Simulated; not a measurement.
# How long does CCSD(T) take for C4H12SSiZn?

C4H12SSiZn (SMILES [CH3][Zn][S][Si](C)(C)C) has 19 atoms, and is taken here as neutral and with spin multiplicity 1. A run at the CCSD(T)/def2-TZVPP level (440 basis functions) took 36 s, on one NVIDIA H100 GPU and 2 threads of an AMD EPYC 7R13 (Zen 3). Every run below took under a minute.

Neighbour distances include: Zn–S 2.17 Å, Zn–C 1.93 Å, Si–S 2.15 Å, Si–C 1.87 Å. Single points, run with an electronic-structure code. Hardware for each run: one NVIDIA H100 GPU and 2 threads of an AMD EPYC 7R13 (Zen 3).

| Method | Basis | Energy (hartree) | Correlation energy (hartree) | HOMO–LUMO gap (eV) | Dipole (D) | Wall time | Notes |
| --- | --- | --- | --- | --- | --- | --- | --- |
| LDA | def2-TZVPP (440 functions) | −2619.96973 | – | 4.54 | – | 6.5 s |  |
| revPBE-D4 | def2-TZVPP (440 functions) | −2626.66639 | – | 4.76 | – | 5.0 s |  |
| B97M-V | def2-TZVPP (440 functions) | −2626.40397 | – | 5.08 | – | 9.0 s |  |
| r²SCAN-D4 | def2-TZVPP (440 functions) | −2626.76550 | – | 5.23 | 1.63 | 7.5 s | also forces |
| HSE06-D4 | def2-TZVPP (440 functions) | −2626.20454 | – | 5.85 | – | 8.0 s |  |
| PBE0-D4 | def2-TZVPP (440 functions) | −2626.23160 | – | 6.61 | – | 7.5 s |  |
| r²SCAN0-D4 | def2-TZVPP (440 functions) | −2626.70886 | – | 6.95 | – | 8.0 s |  |
| PBE-QIDH | def2-TZVPP (440 functions) | −2625.78201 | – | – | – | 4.7 s | 23 frozen orbitals |
| MP2 | def2-QZVPP (828 functions) | −2624.61581 | −1.63530 | – | – | 12 s | 23 frozen orbitals |
| RPA@PBE | def2-TZVPP (440 functions) | −2625.18765 | −2.37862 | – | – | 5.5 s | 23 frozen orbitals |
| CCSD(T) | def2-TZVPP (440 functions) | −2624.52618 | −1.61490 | – | – | 36 s | 23 frozen orbitals |

No ratio to LDA/def2-TZVPP is drawn for the higher levels, because of different settings or a GPU on a shared host.

The CCSD(T)/def2-TZVPP run was launched with `dft run in.yaml --threads 2 --pin off --events-out ev --progress --plain --max-ram 22528MiB --backend cuda --devices 0, --max-vram 18GiB`.

Times are wall-clock times, each measured once on a shared host, where other jobs can slow it. Other jobs may have used the GPU too. The times of the program are those of a development build of December 2026. Unless noted, its times include a search for a lower state from other starts. Results belong to these settings; their convergence is not shown here.
